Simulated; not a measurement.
Timings for BSi2NH8: PBE, CCSD(T) and more

BSi2NH8 (SMILES [SiH3]BN[SiH3]) has 12 atoms, and is taken here as neutral and with spin multiplicity 1. A run at the CCSD(T)/def2-TZVPP level (258 basis functions) finished in 97 s, on 4 threads of an Arm Neoverse V1. Every run below took under five minutes.

Neighbour distances include: Si–N 1.75 Å, B–Si 2.02 Å, B–N 1.40 Å, Si–H 1.48 to 1.49 Å. Single points, run with an electronic-structure code. Each run used 4 threads of an Arm Neoverse V1.

Method     Basis                       Energy (hartree)  Correlation energy (hartree)  HOMO–LUMO gap (eV)  Dipole (D)  Wall time  Notes
PBE-D4     def2-TZVPP (258 functions)  −663.06037        –                             4.74                2.04        2.5 s      also forces
r²SCAN-D4  def2-TZVPP (258 functions)  −663.37601        –                             5.25                2.00        4.6 s      also forces
PBE0-D4    def2-TZVPP (258 functions)  −663.13552        –                             6.89                –           2.8 s
ωB97M-V    def2-TZVPP (258 functions)  −663.38383        –                             10.96               2.02        12 s       also forces
ωB97X-V    def2-TZVPP (258 functions)  −663.36914        –                             11.40               –           8.0 s
B2PLYP     def2-TZVPP (258 functions)  −663.16303        –                             –                   –           5.0 s      12 frozen orbitals
MP2        def2-QZVPP (494 functions)  −662.38448        −0.60923                      –                   –           21 s       12 frozen orbitals
CCSD(T)    def2-TZVPP (258 functions)  −662.40695        −0.65398                      –                   –           97 s       12 frozen orbitals

At the same numerical settings on the same kind of machine, r²SCAN-D4/def2-TZVPP took about 1.8 times as long as PBE-D4/def2-TZVPP, and ωB97M-V/def2-TZVPP about 4.6 times. No ratio to PBE-D4/def2-TZVPP is drawn for the other higher levels, since the runs differ in settings.

The CCSD(T)/def2-TZVPP run was launched with:
    dft run in.yaml --threads 4 --pin off --events-out ev --progress --plain --max-ram 10444MiB

Times are wall-clock times, each measured once on a host shared with other jobs, which makes it rough. The program was a development build of December 2026, and later builds may differ in speed. Unless noted, its times include a search for a lower state from other starts. Results belong to these settings; their convergence is not shown here.
